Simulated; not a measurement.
# Timings for Si3H8SO: LDA, CCSD(T) and more

Si3H8SO (SMILES O[SiH](S)[SiH2][SiH3]) has 13 atoms, and is taken here as neutral and with spin multiplicity 1. A run at the CCSD(T)/def2-TZVPP level (311 basis functions) took 7.5 min, on 4 threads of a virtual AMD Turin.

Neighbour distances include: Si–S 2.15 Å, Si–Si 2.33 to 2.34 Å, Si–O 1.65 Å, S–H 1.34 Å. Single points, run with an electronic-structure code. Hardware for each run: 4 threads of a virtual AMD Turin.

| Method | Basis | Energy (hartree) | Correlation energy (hartree) | HOMO–LUMO gap (eV) | Dipole (D) | Wall time | Notes |
| --- | --- | --- | --- | --- | --- | --- | --- |
| LDA | def2-TZVPP (311 functions) | −1341.40624 | – | 5.06 | – | 2.4 s |  |
| revPBE-D4 | def2-TZVPP (311 functions) | −1346.60576 | – | 5.16 | – | 3.4 s |  |
| B97M-V | def2-TZVPP (311 functions) | −1346.51120 | – | 5.59 | – | 10 s |  |
| r²SCAN-D4 | def2-TZVPP (311 functions) | −1346.71313 | – | 5.68 | 1.62 | 6.0 s | also forces |
| HSE06-D4 | def2-TZVPP (311 functions) | −1346.24528 | – | 6.39 | – | 6.5 s |  |
| LC-ωPBE | def2-TZVPP (311 functions) | −1346.42643 | – | 11.98 | – | 4.2 s |  |
| PBE0-D4 | def2-TZVPP (311 functions) | −1346.27717 | – | 7.16 | – | 6.0 s |  |
| PBE-QIDH | def2-TZVPP (311 functions) | −1345.91515 | – | – | – | 9.0 s | 21 frozen orbitals |
| MP2 | def2-QZVPP (577 functions) | −1344.90614 | −0.85824 | – | – | 18 s | 21 frozen orbitals |
| RPA@PBE | def2-TZVPP (311 functions) | −1345.34307 | −1.41432 | – | – | 4.3 s | 21 frozen orbitals |
| CCSD(T) | def2-TZVPP (311 functions) | −1344.90900 | −0.90292 | – | – | 7.5 min | 21 frozen orbitals |

On like hardware and at like settings, PBE-QIDH/def2-TZVPP took about 3.7 times as long as LDA/def2-TZVPP, RPA@PBE/def2-TZVPP about 1.8 times and CCSD(T)/def2-TZVPP about 190 times. No ratio to LDA/def2-TZVPP is drawn for r²SCAN-D4/def2-TZVPP or MP2/def2-QZVPP, since the runs differ in settings.

Each time is the wall time of a single run on a shared host, where other jobs can slow it. The program was a development build of December 2026, and later builds may differ in speed. Unless noted, its times include a search for a lower state from other starts. Results belong to these settings; their convergence is not shown here.
